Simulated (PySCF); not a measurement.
How long does B97-2 take for C6H9FOSi?

C6H9FOSi (SMILES C[SiH2]C1CC(F)=C1C=O) has 18 atoms, and is taken here as neutral and with spin multiplicity 1. An NMR calculation at the B97-2/pcSseg-1 level (205 basis functions) finished in 33 s in PySCF, on 1 thread of an Arm Neoverse V1. Every run below took under a minute.

Neighbour distances include: Si–C 1.89 to 1.91 Å, C–F 1.33 Å, C–O 1.21 Å, C–C 1.35 to 1.56 Å. NMR calculations, computed with PySCF 2.14.0 (with in-house routines). Settings: pcSseg-1 (205 functions); density fitting. Hardware for each run: 1 thread of an Arm Neoverse V1.

Method   Mean C shielding (ppm)  Mean H shielding (ppm)  HOMO–LUMO gap (eV)  Wall time  Notes
HCTH407  99.3                    28.74                   3.11                27 s       continuum solvent, benzene
B97-2    99.7                    28.87                   5.19                33 s       continuum solvent, acetonitrile

No cost ratio is given, since the runs differ in settings.

Each time is the wall time of a single run on a host shared with other jobs, which makes it rough. Results belong to these settings; their convergence is not shown here.
